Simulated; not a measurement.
# In2Ge2O3: results and run times by method

The system is a crystal of composition In2Ge2O3. A run at the r²SCAN level (7 atoms, 6×6×4 k mesh) finished in 14 s, on 1 thread of an AMD EPYC 9R45 (Zen 5).

Cell: 7 atoms, space group P321, edges of 5.226, 5.226 and 7.875 Å, angles of 90°, 90° and 120°, 26.61 Å³ per atom. Single points with forces and stress, run with an electronic-structure code. Settings: no spin polarisation. Each one ran with 1 thread of an AMD EPYC 9R45 (Zen 5).

| Method | Basis | k mesh | Gap (eV) | Pressure (GPa) | Largest force (eV/Å) | Wall time |
| --- | --- | --- | --- | --- | --- | --- |
| PBE | PAW, 420 eV | 3×3×2 | 1.52 | 0.1 | 0.027 | 1.8 s |
| r²SCAN | PAW, 500 eV | 6×6×4 | 1.56 | −2.4 | 0.464 | 14 s |

No ratio is drawn from the two times, since the runs differ in settings.

The r²SCAN run was launched with `dft run input.yaml --threads 1 --pin off --max-ram 2560MiB --backend cpu --events-out ev --progress --plain --runs-dir out`.

Each time is the wall time of a single run on a host shared with other jobs, which makes it rough. The times of the program are those of a development build of December 2026. Gaps are read on the k mesh, which can miss the band edges. Results belong to these settings; their convergence is not shown here.
